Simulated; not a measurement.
CH4B2: results and run times by method

CH4B2 has 7 atoms, and is taken here as neutral and with spin multiplicity 1. A run at the CCSD(T)/def2-TZVPP level (149 basis functions) took 45 s, on 2 threads of an Intel Xeon Platinum 8259CL (Cascade Lake).

Neighbour distances: B–C 1.52 Å, B–B 1.53 Å, C–H 1.09 to 1.10 Å, B–H 1.18 Å. Single points, computed with an electronic-structure code. Settings: def2-TZVPP (149 functions). Each run used 2 threads of an Intel Xeon Platinum 8259CL (Cascade Lake).

Method     Energy (hartree)  Correlation energy (hartree)  HOMO–LUMO gap (eV)  Wall time  Notes
PBE-D4     −89.94859         –                             –                   7.5 s
r²SCAN-D4  −90.02847         –                             –                   9.5 s
B3LYP-D4   −90.11703         –                             –                   9.0 s
PBE0-D4    −89.96916         –                             1.78                7.0 s
ωB97M-V    −90.04147         –                             –                   20 s
CCSD(T)    −89.86289         −0.40416                      –                   45 s       3 frozen orbitals

At the same numerical settings on the same kind of machine, r²SCAN-D4 took about 1.3 times as long as PBE-D4, ωB97M-V about 2.7 times and CCSD(T) about 6.0 times.

The CCSD(T) run was launched with:
    dft run in.yaml --threads 2 --pin off --events-out ev --progress --plain --max-ram 4352MiB

Each time is the wall time of a single run on a shared host, where other jobs can slow it. The program was a development build of December 2026, and later builds may differ in speed. Unless noted, its times include a search for a lower state from other starts. The results hold for the settings shown, and need not be converged.
